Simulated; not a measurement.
# How long does RPA@PBE take for C5H14GeO?

C5H14GeO has 21 atoms, and is taken here as neutral and with spin multiplicity 1. A run at the RPA@PBE/def2-TZVP level (318 basis functions) finished in 15 s, on 4 threads of an Arm Neoverse V1, building on an earlier run. Every run below took under a minute.

Neighbour distances include: Ge–O 1.82 Å, Ge–C 1.96 to 1.97 Å, C–O 1.41 Å, C–C 1.52 Å. Single points, computed with an electronic-structure code. Settings: no search from other starts. Each run used 4 threads of an Arm Neoverse V1.

| Method | Basis | Energy (hartree) | Correlation energy (hartree) | HOMO–LUMO gap (eV) | Dipole (D) | Wall time | Notes |
| --- | --- | --- | --- | --- | --- | --- | --- |
| LDA | def2-TZVP (318 functions) | −2345.72546 | – | 5.63 | – | 2.9 s | started from an earlier run |
| PBE-D3(BJ)-ATM | def2-mTZVP (197 functions) | −2350.63201 | – | – | 1.44 | 2.9 s | also forces |
| r²SCAN-D4 | def2-TZVP (318 functions) | −2351.16490 | – | 6.65 | – | 9.5 s | started from an earlier run |
| HF | STO-3G (62 functions) | −2320.86127 | – | 19.71 | – | 0.35 s |  |
| B3LYP-D4 | def2-TZVP (318 functions) | −2351.41892 | – | 7.39 | – | 8.5 s | started from an earlier run |
| BHLYP-D4 | def2-TZVP (318 functions) | −2351.16074 | – | 9.97 | – | 9.0 s | started from an earlier run |
| PBE0-D4 | def2-TZVP (318 functions) | −2350.75459 | – | 7.95 | – | 9.0 s | started from an earlier run |
| MP2 | def2-TZVP (318 functions) | −2349.21437 | −1.35119 | – | – | 10 s | 15 frozen orbitals; started from an earlier run |
| RPA@PBE | def2-TZVP (318 functions) | −2349.98332 | −2.20798 | – | – | 15 s | 15 frozen orbitals; started from an earlier run |

No ratio to PBE-D3(BJ)-ATM/def2-mTZVP is drawn for the higher levels, since the runs differ in settings.

The RPA@PBE/def2-TZVP run was launched with `dft run in.yaml --threads 4 --pin off --events-out ev --progress --plain --max-ram 4787MiB`.

Times are wall-clock times, each measured once on a host shared with other jobs, which makes it rough. The program was a development build of December 2026, and later builds may differ in speed. The results hold for the settings shown, and need not be converged.
